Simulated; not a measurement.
# The cost of calculations on CH3GeO

CH3GeO (SMILES [CH2]=[GeH][O-]) has 6 atoms, and is taken here with a charge of −1 and with spin multiplicity 1. A run at the r²SCAN-D4/def2-SVPD level (105 basis functions) took 2.8 s, on 2 threads of an Intel Xeon at 2.5 GHz (Skylake/Cascade Lake). Every run below took under ten seconds.

Neighbour distances: Ge–O 1.62 Å, Ge–C 1.87 Å, Ge–H 1.69 Å, C–H 1.09 to 1.10 Å. Single points, run with an electronic-structure code. Each run used 2 threads of an Intel Xeon at 2.5 GHz (Skylake/Cascade Lake).

| Method | Basis | Energy (hartree) | Wall time | Notes |
| --- | --- | --- | --- | --- |
| r²SCAN-D4 | def2-SVPD (105 functions) | −2191.70811 | 2.8 s | no search from other starts |
| HF | STO-3G (31 functions) | −2164.43572 | 0.45 s |  |

No ratio is drawn from the two times, since the runs differ in settings.

The r²SCAN-D4/def2-SVPD run was launched with `dft run input.yaml --threads 2 --pin off --max-ram 4350MiB --events-out events.jsonl --progress --plain --runs-dir runs`.

Each time is the wall time of a single run on a shared host, where other jobs can slow it. The program was a development build of December 2026, and later builds may differ in speed. Unless noted, its times include a search for a lower state from other starts. Results belong to these settings; their convergence is not shown here.
